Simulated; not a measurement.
# SnCl at 2 levels of theory: results, times and hardware

The system is a crystal of composition SnCl. A run at the r²SCAN level (2 atoms, 5×5×5 k mesh) finished in 2.0 s, on 1 thread of an Arm Neoverse V2. Every run below took under a minute.

Starting cell: 2 atoms, space group Pm-3m, edges of 3.870 Å, angles of 90°, 28.98 Å³ per atom. Relaxation of cell and atoms, computed with an electronic-structure code. Settings: plane waves to 420 eV with PAW; a 14×14×14 k mesh; no spin polarisation. PBE took 25 s on 1 thread of an Arm Neoverse V2. Result: relaxed volume 25.64 Å³/atom, no gap.

Another cell: 2 atoms, space group Pm-3m, edges of 3.859 Å, angles of 90°, 28.74 Å³ per atom. Single point with forces and stress, run with an electronic-structure code. Settings: plane waves to 500 eV with PAW; a 5×5×5 k mesh; no spin polarisation. r²SCAN took 2.0 s on 1 thread of an Arm Neoverse V2. Result: no gap, pressure −3.4 GPa.

The r²SCAN run was launched with `dft run input.yaml --threads 1 --pin off --max-ram 2560MiB --backend cpu --events-out ev --progress --plain --runs-dir out`.

Each time is the wall time of a single run on a host shared with other jobs, which makes it rough. The program was a development build of December 2026, and later builds may differ in speed. Results belong to these settings; their convergence is not shown here.
